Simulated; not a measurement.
What PBE and RPA@PBE cost for Ag4

Ag4 has 4 atoms, and is taken here with a charge of −1 and with spin multiplicity 4, which need not be its ground state. A run at the RPA@PBE/def2-TZVPD level (160 basis functions) needed 8.5 s, on 4 threads of an Arm Neoverse V1, building on an earlier run. Every run below took under ten seconds.

Neighbour distances: Ag–Ag 2.76 Å. Single points, run with an electronic-structure code. Settings: def2-TZVPD (160 functions); unrestricted; no search from other starts; core potential; started from an earlier run. Each one ran with 4 threads of an Arm Neoverse V1.

Method        Energy (hartree)  Correlation energy (hartree)  Wall time  Notes
BLYP-D4       −587.96724        –                             3.6 s
PBE-D4        −588.14676        –                             3.3 s
r²SCAN-D4     −588.28828        –                             9.5 s
HF            −584.51921        –                             2.8 s
BHLYP-D4      −587.67632        –                             8.5 s
CAM-B3LYP-D4  −587.92961        –                             6.0 s
PBE0-D4       −588.05505        –                             7.5 s
MP2           −586.48930        −1.97009                      4.6 s      no frozen orbitals
RPA@PBE       −586.97432        −2.55565                      8.5 s      no frozen orbitals

No ratio to PBE-D4 is drawn for the higher levels, because of a start from an earlier run. The highest filled level lies above zero in at least one run, where the extra charge is then held only by the finite basis.

The RPA@PBE run was launched with:
    dft run in.yaml --threads 4 --pin off --events-out ev --progress --plain --max-ram 3916MiB

Each time is the wall time of a single run on a shared host, where other jobs can slow it. The times of the program are those of a development build of December 2026. Results belong to these settings; their convergence is not shown here.
